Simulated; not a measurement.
# The cost of calculations on C3H2ClFO

C3H2ClFO (SMILES FC1C=C(Cl)O1) has 8 atoms, and is taken here as neutral and with spin multiplicity 1. A run at the r²SCAN-D4/def2-SVP level (98 basis functions) finished in 1.5 s, on 2 threads of an Intel Xeon at 2.7 GHz. Every run below took under ten seconds.

Neighbour distances include: C–Cl 1.67 Å, C–F 1.35 Å, C–O 1.38 to 1.44 Å, C–C 1.34 to 1.51 Å. Single points, computed with an electronic-structure code. Hardware for each run: 2 threads of an Intel Xeon at 2.7 GHz.

| Method | Basis | Energy (hartree) | Wall time | Notes |
| --- | --- | --- | --- | --- |
| r²SCAN-D4 | def2-SVP (98 functions) | −750.17186 | 1.5 s | no search from other starts |
| HF | STO-3G (36 functions) | −739.75192 | 0.21 s |  |

No cost ratio is given, since the runs differ in settings.

The r²SCAN-D4/def2-SVP run was launched with `dft run input.yaml --threads 2 --pin off --max-ram 4350MiB --events-out events.jsonl --progress --plain --runs-dir runs`.

Each time is the wall time of a single run on a shared host, where other jobs can slow it. The times of the program are those of a development build of December 2026. Unless noted, its times include a search for a lower state from other starts. Results belong to these settings; their convergence is not shown here.
